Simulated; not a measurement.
# CH3Cl2F2NW at 2 levels of theory: results, times and hardware

CH3Cl2F2NW has 10 atoms, and is taken here as neutral and with spin multiplicity 1. A run at the CCSD(T)/def2-SVP level (139 basis functions) needed 23 s, on 2 threads of an Intel Xeon 6975P-C (Granite Rapids). Every run below took under a minute.

Neighbour distances include: W–Cl 2.30 to 2.70 Å, W–F 1.86 to 1.89 Å, W–N 1.66 Å, C–Cl 1.80 Å. Single points, run with an electronic-structure code. Settings: core potential. Each run used 2 threads of an Intel Xeon 6975P-C (Granite Rapids).

| Method | Basis | Energy (hartree) | Correlation energy (hartree) | Wall time | Notes |
| --- | --- | --- | --- | --- | --- |
| MP2 | def2-TZVPP (306 functions) | −1280.42030 | −1.79658 | 11 s | 14 frozen orbitals |
| CCSD(T) | def2-SVP (139 functions) | −1279.28910 | −1.37855 | 23 s | 14 frozen orbitals |

No cost ratio is given, since the runs differ in settings.

The CCSD(T)/def2-SVP run was launched with `dft run input.yaml --threads 2 --pin off --max-ram 6090MiB --events-out events.jsonl --progress --plain --runs-dir runs`.

Times are wall-clock times, each measured once on a shared host, where other jobs can slow it. The program was a development build of December 2026, and later builds may differ in speed. Unless noted, its times include a search for a lower state from other starts. The results hold for the settings shown, and need not be converged.
